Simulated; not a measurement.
Timings for CH4BrFOSi: B97 and B3LYP

CH4BrFOSi has 9 atoms, and is taken here with a charge of +1 and with spin multiplicity 2. A run at the B3LYP/STO-3G level (46 basis functions) took 3.4 s, on 4 threads of an Arm Neoverse V1. Every run below took under a minute.

Neighbour distances include: C–Br 1.99 Å, Si–F 1.60 Å, Si–C 1.89 Å, C–O 1.38 Å. Single point with forces, run with an electronic-structure code. Settings: STO-3G (46 functions); unrestricted. B3LYP took 3.4 s on 4 threads of an Arm Neoverse V1. Result: energy −3044.45293 hartree.

Another geometry was used too. Neighbour distances include: C–Br 2.14 Å, Si–F 1.83 Å, Si–C 1.83 Å, C–O 1.42 Å. No bond of normal length joins CH3BrFOSi and H, which come within 1.81 Å. The geometry need not be a minimum. Single point, computed with an electronic-structure code. Settings: STO-3G (46 functions); restricted open-shell. B97 took 13 s on 4 threads of an Arm Neoverse V1. Result: energy −3044.18870 hartree.

The B3LYP run was launched with:
    dft run in.yaml --threads 4 --pin off --events-out ev --progress --plain --max-ram 10444MiB

Each time is the wall time of a single run on a host shared with other jobs, which makes it rough. The program was a development build of December 2026, and later builds may differ in speed. Unless noted, its times include a search for a lower state from other starts. The results hold for the settings shown, and need not be converged.
